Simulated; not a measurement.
# W24S49 at 3 levels of theory: results, times and hardware

The system is a supercell of composition W24S49. A run at the HSE06 level (73 atoms, 1×1×1 shifted k mesh) took 17 s, on one NVIDIA H100 GPU and 4 threads of an AMD EPYC 7R13 (Zen 3), building on an earlier run. Every run below took under a minute.

Cell: 73 atoms, edges of 10.833, 10.833 and 12.165 Å, angles of 90°, 90° and 120°, 16.93 Å³ per atom. Single points with forces, computed with an electronic-structure code. Settings: no spin polarisation. Hardware for each run: one NVIDIA H100 GPU and 4 threads of an AMD EPYC 7R13 (Zen 3).
- PBE (plane waves to 420 eV with PAW (an earlier set); 2×2×2 shifted mesh; started from an earlier run; also populations and analysis of states): 7.8 s; gap 1.30 eV, largest force 0.074 eV/Å
- r²SCAN (plane waves to 500 eV with PAW (an earlier set); 2×2×2 shifted mesh): 4.2 s; gap 1.42 eV, largest force 0.318 eV/Å
- HSE06 (plane waves to 420 eV with PAW (an earlier set); 1×1×1 shifted mesh; started from an earlier run; also populations and analysis of states): 17 s; gap 2.37 eV, largest force 0.540 eV/Å

No ratio to PBE is drawn for r²SCAN or HSE06, since the runs differ in settings.

Times are wall-clock times, each measured once on a shared host, where other jobs can slow it. Other jobs may have used the GPU too. The times of the program are those of a development build of December 2026. Gaps lie between the cell's highest filled and lowest empty level on the k mesh. Results belong to these settings; their convergence is not shown here.
